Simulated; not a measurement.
# Timings for SiNH4Cl: LDA and PBE0

SiNH4Cl has 7 atoms, and is taken here as neutral and with spin multiplicity 1. A geometry optimisation at the PBE0-D4/def2-SVP level (70 basis functions) needed 65 s, on 1 thread of an Arm Neoverse V2.

Neighbour distances at the start: Si–N 1.71 Å, Cl–H 1.33 Å, Si–H 1.53 Å, N–H 1.01 Å. No bond of normal length joins SiNH3 and HCl, which come within 2.66 Å. Geometry optimisation, run with an electronic-structure code. Settings: def2-SVP (70 functions). PBE0-D4 took 65 s on 1 thread of an Arm Neoverse V2. Result: energy −806.21801 hartree, dipole 2.47 D.

Neighbour distances at the start: Si–N 1.72 Å, Cl–H 1.34 Å, Si–H 1.55 Å, N–H 1.03 Å. No bond of normal length joins SiNH3 and HCl, which come within 2.65 Å. Geometry optimisation, run with an electronic-structure code. Settings: def2-SVP (70 functions). LDA took 22 s on 1 thread of an Arm Neoverse N1. Result: energy −803.42199 hartree, dipole 3.42 D.

The PBE0-D4 run was launched with `dft run input.yaml --threads 1 --pin off --max-ram 2048MiB --backend cpu --events-out ev --progress --plain --runs-dir out`.

Each time is the wall time of a single run on a host shared with other jobs, which makes it rough. The program was a development build of December 2026, and later builds may differ in speed. Unless noted, its times include a search for a lower state from other starts. The results hold for the settings shown, and need not be converged.
